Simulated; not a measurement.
# Timings for C5H5BOS: r²SCAN, CCSD(T) and more

C5H5BOS (SMILES Bc1ccsc1C=O) has 13 atoms, and is taken here as neutral and with spin multiplicity 1. A run at the CCSD(T)/def2-SVP level (141 basis functions) needed 1.8 min, on 2 threads of an AMD EPYC (Zen 3). Every run below took under five minutes.

Neighbour distances include: C–S 1.73 to 1.74 Å, C–O 1.22 Å, C–C 1.38 to 1.47 Å, B–C 1.54 Å. Single points, run with an electronic-structure code. Each one ran with 2 threads of an AMD EPYC (Zen 3).
- MP2 (def2-TZVPP, 329 functions; 12 frozen orbitals): 45 s; energy −690.69670 hartree, correlation energy −1.28795 hartree
- CCSD(T) (def2-SVP, 141 functions; 12 frozen orbitals): 1.8 min; energy −690.07536 hartree, correlation energy −1.13630 hartree

No ratio is drawn from the two times, since the runs differ in settings.

Another geometry was used too. Neighbour distances include: C–S 1.71 to 1.73 Å, C–O 1.21 Å, C–C 1.36 to 1.45 Å, B–C 1.54 Å. Single point, run with an electronic-structure code. Settings: def2-SVP (141 functions); no search from other starts. r²SCAN-D4 took 6.6 s on 2 threads of an AMD EPYC (Zen 3). Result: energy −691.23704 hartree, HOMO–LUMO gap 2.73 eV.

The CCSD(T)/def2-SVP run was launched with `dft run input.yaml --threads 2 --pin off --max-ram 5220MiB --events-out events.jsonl --progress --plain --runs-dir runs`.

Times are wall-clock times, each measured once on a host shared with other jobs, which makes it rough. The program was a development build of December 2026, and later builds may differ in speed. Unless noted, its times include a search for a lower state from other starts. The results hold for the settings shown, and need not be converged.
